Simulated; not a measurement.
# Sn2O: results and run times by method

Sn2O has 3 atoms, and is taken here as neutral and with spin multiplicity 3, which need not be its ground state. A run at the CCSD(T)/def2-TZVPP level (131 basis functions) finished in 42 s, on 2 threads of an Arm Neoverse V2, building on an earlier run.

Neighbour distances: Sn–Sn 2.89 Å, Sn–O 2.05 Å. Single points, run with an electronic-structure code. Settings: unrestricted; no search from other starts; core potential; started from an earlier run. Hardware for each run: 2 threads of an Arm Neoverse V2.

| Method | Basis | Energy (hartree) | Correlation energy (hartree) | Wall time | Notes |
| --- | --- | --- | --- | --- | --- |
| LDA | def2-TZVP (131 functions) | −502.69065 | – | 1.1 s |  |
| PBE-D4 | def2-TZVP (131 functions) | −503.81583 | – | 2.2 s |  |
| B97M-V | def2-TZVP (131 functions) | −503.84798 | – | 9.0 s |  |
| r²SCAN-D4 | def2-TZVP (131 functions) | −504.00964 | – | 4.9 s |  |
| B3LYP-D4 | def2-TZVP (131 functions) | −504.03227 | – | 3.1 s |  |
| HSE06-D4 | def2-TZVP (131 functions) | −503.80608 | – | 3.4 s |  |
| PBE0-D4 | def2-TZVP (131 functions) | −503.81138 | – | 3.2 s |  |
| B2PLYP | def2-TZVP (131 functions) | −503.42033 | – | 6.0 s | 9 frozen orbitals |
| MP2 | def2-TZVP (131 functions) | −502.44264 | −0.83330 | 3.4 s | 9 frozen orbitals |
| RPA@PBE | def2-TZVP (131 functions) | −502.72837 | −1.17485 | 4.7 s | 9 frozen orbitals |
| CCSD(T) | def2-TZVPP (131 functions) | −502.45494 | −0.84559 | 42 s | 9 frozen orbitals |

No ratio to PBE-D4/def2-TZVP is drawn for the higher levels, because of different settings or a start from an earlier run.

The CCSD(T)/def2-TZVPP run was launched with `dft run in.yaml --threads 2 --pin off --events-out ev --progress --plain --max-ram 4352MiB`.

Times are wall-clock times, each measured once on a host shared with other jobs, which makes it rough. The program was a development build of December 2026, and later builds may differ in speed. The results hold for the settings shown, and need not be converged.
